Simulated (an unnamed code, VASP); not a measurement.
# Timings for Br2: PBE, HSE06 and more

The system is Br2 in a periodic box. A run at the HSE06-D3(BJ) level (2 atoms, 1×1×1 k mesh) took 15 s in the unnamed code, on one NVIDIA H100 GPU and 2 threads of an AMD EPYC 7R13 (Zen 3).

Cell: 2 atoms, edges of 12.472, 12.972 and 13.472 Å, angles of 90°. Single points, computed with the unnamed code. Settings: a 1×1×1 k mesh; no spin polarisation. Each run used one NVIDIA H100 GPU and 2 threads of an AMD EPYC 7R13 (Zen 3).

| Method | Basis | Gap (eV) | Largest force (eV/Å) | Wall time | Notes |
| --- | --- | --- | --- | --- | --- |
| PBE | PAW, 420 eV | 2.21 | 0.000 | 7.8 s | also forces |
| PBEsol | PAW, 420 eV | 2.18 | 0.314 | 8.6 s | also forces |
| r²SCAN | PAW, 500 eV | 2.56 | 0.256 | 16 s | also forces |
| HSE06-D3(BJ) | PAW, 420 eV | 3.61 | – | 15 s |  |

No ratio to PBE is drawn for r²SCAN or HSE06-D3(BJ), since the runs differ in settings. From PBE to HSE06-D3(BJ) the gap goes from 2.21 to 3.61 eV.

The cell is the same as above. Single points with forces and stress, run with VASP 6.6.1. Settings: a 1×1×1 k mesh; no spin polarisation.

| Method | Basis | Gap (eV) | Largest force (eV/Å) | Hardware |
| --- | --- | --- | --- | --- |
| PBE | PAW (Br), 400 eV | 2.21 | 0.014 | 1 MPI rank, Intel Xeon (Emerald Rapids) |
| r²SCAN | PAW (Br), 440 eV | 2.55 | 0.268 | 1 MPI rank, Intel Xeon |
| HSE06-D3(BJ) | PAW (Br), 400 eV | 3.61 | 0.483 | 1 MPI rank, AMD EPYC (Zen 5) |

The gap is 1.40 eV wider with HSE06-D3(BJ) than with PBE.

Each step of the HSE06-D3(BJ) (VASP) run was launched with `mpirun -np 1 vasp_gam > vasp.out`.

Times are wall-clock times, each measured once on a shared host, where other jobs can slow it. Other jobs may have used the GPU too. The times of the unnamed code are those of a development build of December 2026. Gaps lie between the cell's highest filled and lowest empty level on the k mesh. Results belong to these settings; their convergence is not shown here.
